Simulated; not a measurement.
The cost of calculations on NHO

NHO has 3 atoms, and is taken here as neutral and with spin multiplicity 5, which need not be its ground state. A run at the CCSD(T)/def2-QZVPP level (144 basis functions) needed 54 s, on 4 threads of an Arm Neoverse V2. Every run below took under five minutes.

Neighbour distances: N–O 1.21 Å, N–H 1.03 Å. Single points, run with an electronic-structure code. Settings: unrestricted.

Method    Basis                       Energy (hartree)  Correlation energy (hartree)  Wall time  Hardware                                            Notes
BLYP      cc-pVDZ (33 functions)      −130.02770        –                             1.5 s      1 thread, AMD EPYC 7R13 (Zen 3)
PBE       cc-pVDZ (33 functions)      −129.91358        –                             1.6 s      1 thread, AMD EPYC 7R13 (Zen 3)
r²SCAN    cc-pVDZ (33 functions)      −129.99756        –                             3.6 s      1 thread, AMD EPYC 7R13 (Zen 3)
HF        cc-pVDZ (33 functions)      −129.46211        –                             0.33 s     1 thread, AMD EPYC 7R13 (Zen 3)
B3LYP     cc-pVDZ (33 functions)      −130.05151        –                             1.8 s      1 thread, AMD EPYC 7R13 (Zen 3)
PBE0      cc-pVDZ (33 functions)      −129.91947        –                             1.9 s      1 thread, AMD EPYC 7R13 (Zen 3)
ωB97M-V   cc-pVDZ (33 functions)      −130.00532        –                             3.5 s      1 thread, AMD EPYC 7R13 (Zen 3)
B2PLYP    cc-pVDZ (33 functions)      −129.93647        –                             2.2 s      1 thread, AMD EPYC 7R13 (Zen 3)                     2 frozen orbitals
RPA@PBE   cc-pVDZ (33 functions)      −129.86722        −0.43170                      3.4 s      1 thread, AMD EPYC 7R13 (Zen 3)                     2 frozen orbitals
CCSD(T)   cc-pVDZ (33 functions)      −129.73741        −0.27529                      2.1 s      1 thread, AMD EPYC 7R13 (Zen 3)                     2 frozen orbitals
CCSD(T)   def2-QZVPP (144 functions)  −129.91764        −0.38002                      54 s       4 threads, Arm Neoverse V2                          2 frozen orbitals
CCSDT(Q)  cc-pVDZ (33 functions)      −129.73858        −0.27647                      12 s       1 thread, AMD EPYC 7R13 (Zen 3)                     2 frozen orbitals
CCSDTQ    cc-pVDZ (33 functions)      −129.73856        −0.27645                      1.7 min    1 × NVIDIA H100 + 2 threads, AMD EPYC 7R13 (Zen 3)  2 frozen orbitals

No ratio to PBE/cc-pVDZ is drawn for the higher levels, because of different hardware or settings or searches for a lower state. CCSDTQ/cc-pVDZ lies 1.15 millihartree below CCSD(T)/cc-pVDZ.

The CCSD(T)/def2-QZVPP run was launched with:
    dft run in.yaml --threads 4 --pin off --events-out ev --progress --plain --max-ram 9574MiB

Times are wall-clock times, each measured once on a host shared with other jobs, which makes it rough. Other jobs may have used the GPU too. The program was a development build of December 2026, and later builds may differ in speed. Unless noted, its times include a search for a lower state from other starts. Results belong to these settings; their convergence is not shown here.
